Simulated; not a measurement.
# C3H4CaF2: results and run times by method

C3H4CaF2 has 10 atoms, and is taken here as neutral and with spin multiplicity 1. A run at the r²SCAN-D4/def2-SVP level (114 basis functions) needed 3.3 s, on 2 threads of an Arm Neoverse V1. Every run below took under ten seconds.

Neighbour distances include: Ca–F 1.87 to 2.81 Å, Ca–C 2.33 to 2.75 Å, C–F 1.39 Å, C–C 1.33 to 1.44 Å. Single points, computed with an electronic-structure code. Hardware for each run: 2 threads of an Arm Neoverse V1.
- r²SCAN-D4 (def2-SVP, 114 functions; no search from other starts): 3.3 s; energy −993.52541 hartree
- HF (STO-3G, 42 functions): 0.26 s; energy −980.40073 hartree

No cost ratio is given, since the runs differ in settings.

The r²SCAN-D4/def2-SVP run was launched with `dft run input.yaml --threads 2 --pin off --max-ram 4350MiB --events-out events.jsonl --progress --plain --runs-dir runs`.

Each time is the wall time of a single run on a host shared with other jobs, which makes it rough. The times of the program are those of a development build of December 2026. Unless noted, its times include a search for a lower state from other starts. Results belong to these settings; their convergence is not shown here.
